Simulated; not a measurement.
# Timings for AlB2H5O: PBE, CCSD(T) and more

AlB2H5O has 9 atoms, and is taken here as neutral and with spin multiplicity 1. A run at the CCSD(T)/def2-TZVPP level (205 basis functions) finished in 54 s, on 2 threads of an Arm Neoverse V2. Every run below took under a minute.

Neighbour distances: Al–O 2.02 Å, Al–B 1.98 to 2.04 Å, O–H 0.96 to 0.97 Å, B–H 1.19 to 1.21 Å. Single points, run with an electronic-structure code. Settings: def2-TZVPP (205 functions). Each run used 2 threads of an Arm Neoverse V2.

| Method | Energy (hartree) | Correlation energy (hartree) | HOMO–LUMO gap (eV) | Wall time | Notes |
| --- | --- | --- | --- | --- | --- |
| PBE-D4 | −369.96379 | – | – | 2.9 s |  |
| r²SCAN-D4 | −370.16401 | – | – | 6.0 s |  |
| B3LYP-D4 | −370.31339 | – | – | 2.9 s |  |
| PBE0-D4 | −369.99565 | – | 2.01 | 3.3 s |  |
| ωB97M-V | −370.18098 | – | – | 21 s |  |
| CCSD(T) | −369.56135 | −0.59865 | – | 54 s | 8 frozen orbitals |

At the same numerical settings on the same kind of machine, r²SCAN-D4 took about 2.1 times as long as PBE-D4, ωB97M-V about 7.1 times and CCSD(T) about 19 times.

The CCSD(T) run was launched with `dft run in.yaml --threads 2 --pin off --events-out ev --progress --plain --max-ram 4352MiB`.

Times are wall-clock times, each measured once on a shared host, where other jobs can slow it. The times of the program are those of a development build of December 2026. Unless noted, its times include a search for a lower state from other starts. The results hold for the settings shown, and need not be converged.
